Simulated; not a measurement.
# What r²SCAN and CCSD(T) cost for CH4FMgNO

CH4FMgNO has 9 atoms, and is taken here as neutral and with spin multiplicity 1. A run at the CCSD(T)/def2-SVP level (94 basis functions) needed 11 s, on 2 threads of an Arm Neoverse V1. Every run below took under a minute.

Neighbour distances include: Mg–F 1.84 Å, Mg–O 2.03 Å, C–O 1.25 Å, C–N 1.32 Å. Single points, run with an electronic-structure code. Hardware for each run: 2 threads of an Arm Neoverse V1.

| Method | Basis | Energy (hartree) | Correlation energy (hartree) | Wall time | Notes |
| --- | --- | --- | --- | --- | --- |
| MP2 | def2-TZVPP (212 functions) | −469.85047 | −1.07030 | 4.5 s | 5 frozen orbitals |
| CCSD(T) | def2-SVP (94 functions) | −469.15348 | −0.76604 | 11 s | 5 frozen orbitals |

No cost ratio is given, since the runs differ in settings.

Another geometry was used too. Neighbour distances include: Mg–F 1.75 Å, Mg–O 2.02 Å, C–O 1.22 Å, C–N 1.32 Å. Single point, run with an electronic-structure code. Settings: def2-SVP (94 functions); no search from other starts. r²SCAN-D4 took 2.0 s on 2 threads of an Arm Neoverse V1. Result: energy −470.07536 hartree.

The CCSD(T)/def2-SVP run was launched with `dft run input.yaml --threads 2 --pin off --max-ram 4350MiB --events-out events.jsonl --progress --plain --runs-dir runs`.

Each time is the wall time of a single run on a shared host, where other jobs can slow it. The times of the program are those of a development build of December 2026. Unless noted, its times include a search for a lower state from other starts. The results hold for the settings shown, and need not be converged.
